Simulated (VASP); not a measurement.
What PBE and r²SCAN cost for Sc

The system is a crystal of composition Sc. A relaxation of cell and atoms at the r²SCAN level (1 atom, 14×14×14 k mesh) finished in 1.7 min in VASP, with 1 MPI rank on an Intel Xeon. Every run below took under five minutes.

Starting cell: 1 atom, space group Pm-3m, edges of 3.020 Å, angles of 90°, 27.54 Å³ per atom. Relaxations of cell and atoms, run with VASP 6.6.1. Settings: no spin polarisation.

Method  Basis                k mesh    Relaxed volume (Å³/atom)  Gap (eV)  Wall time  Hardware
PBE     PAW (Sc_sv), 600 eV  14×14×14  26.02                     none      56 s       1 MPI rank, Intel Xeon Platinum 8259CL (Cascade Lake)
PBEsol  PAW (Sc_sv), 500 eV  15×15×15  24.74                     none      22 s       1 MPI rank, Intel Xeon
r²SCAN  PAW (Sc_sv), 600 eV  14×14×14  25.82                     none      1.7 min    1 MPI rank, Intel Xeon

No ratio to PBE is drawn for r²SCAN, since the runs differ in hardware and settings. The cell relaxes to 25.82 Å³ per atom with r²SCAN, against 26.02 with PBE. The time of r²SCAN includes a first step with PBE, which took 11 s.

Each step of the r²SCAN run was launched with:
    mpirun -np 1 vasp_std > vasp.out

Times are wall-clock times, each measured once on a shared host, where other jobs can slow it. The results hold for the settings shown, and need not be converged.
